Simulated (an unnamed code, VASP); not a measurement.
# Timings for SnTe2: PBE, HSE06 and more

The system is a crystal of composition SnTe2. A run at the HSE06 level (3 atoms, 4×4×4 k mesh) took 84 min in VASP, with 1 MPI rank on an AMD EPYC 7R13 (Zen 3).

Cell: 3 atoms, space group R-3m, edges of 6.737 Å, angles of 36.1°, 31.68 Å³ per atom. Single points with forces and stress, run with VASP 6.6.1. Settings: no spin polarisation.

| Method | Basis | k mesh | Gap (eV) | Pressure (GPa) | Largest force (eV/Å) | Wall time | Hardware | Notes |
| --- | --- | --- | --- | --- | --- | --- | --- | --- |
| PBE | PAW (Sn_d, Te), 500 eV | 4×4×4 | none | 2.2 | 0.165 | 50 s | 1 MPI rank, Intel Xeon Platinum 8488C (Sapphire Rapids) |  |
| r²SCAN | PAW (Sn_d, Te), 520 eV | 6×6×6 | none | 1.0 | 0.011 | 4.6 min | 1 MPI rank, Intel Xeon Platinum 8488C (Sapphire Rapids) | also fields on a grid |
| HSE06 | PAW (Sn_d, Te), 520 eV | 4×4×4 | none | −0.3 | 0.183 | 84 min | 1 MPI rank, AMD EPYC 7R13 (Zen 3) |  |

No ratio to PBE is drawn for r²SCAN or HSE06, since the runs differ in hardware or settings. The times of r²SCAN and HSE06 include a first step with PBE, which took 71 s and 42 s.

Starting cell: 3 atoms, space group R-3m, edges of 6.614 Å, angles of 36.3°, 30.30 Å³ per atom. Relaxation of cell and atoms, computed with the unnamed code. Settings: plane waves to 500 eV with PAW; a 6×6×6 k mesh; no spin polarisation; r²SCAN+rVV10. Result: relaxed volume 31.64 Å³/atom, no gap.

Each step of the HSE06 run was launched with `mpirun -np 1 vasp_std > vasp.out`.

Times are wall-clock times, each measured once on a host shared with other jobs, which makes it rough. The unnamed code was a development build of December 2026. The results hold for the settings shown, and need not be converged.
